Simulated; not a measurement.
The cost of calculations on ZrH2Cl3F

ZrH2Cl3F has 7 atoms, and is taken here as neutral and with spin multiplicity 1. A geometry optimisation at the r²SCAN-D4/def2-SVP level (109 basis functions) finished in 73 s, on 4 threads of an Arm Neoverse V1.

Neighbour distances at the start: Zr–Cl 2.32 to 2.34 Å, Zr–H 1.85 Å, F–H 0.93 Å. No bond of normal length joins ZrHCl3 and HF, which come within 1.86 Å. Geometry optimisation, run with an electronic-structure code. Settings: def2-SVP (109 functions); core potential. r²SCAN-D4 took 73 s on 4 threads of an Arm Neoverse V1. Result: energy −1528.39233 hartree, dipole 0.73 D.

Neighbour distances at the start: Zr–Cl 2.32 Å, Zr–H 2.02 Å, F–H 0.92 Å. No bond of normal length joins ZrHCl3 and HF, which come within 1.92 Å. Geometry optimisation, run with an electronic-structure code. Settings: def2-SVP (109 functions); unrestricted; core potential. PBE-D4 took 74 s on 4 threads of an Arm Neoverse V1. Result: energy −1527.84325 hartree, dipole 0.07 D.

The r²SCAN-D4 run was launched with:
    dft run input.yaml --threads 4 --pin off --max-ram 5120MiB --backend cpu --events-out ev --progress --plain --runs-dir out

Times are wall-clock times, each measured once on a shared host, where other jobs can slow it. The times of the program are those of a development build of December 2026. Unless noted, its times include a search for a lower state from other starts. The results hold for the settings shown, and need not be converged.
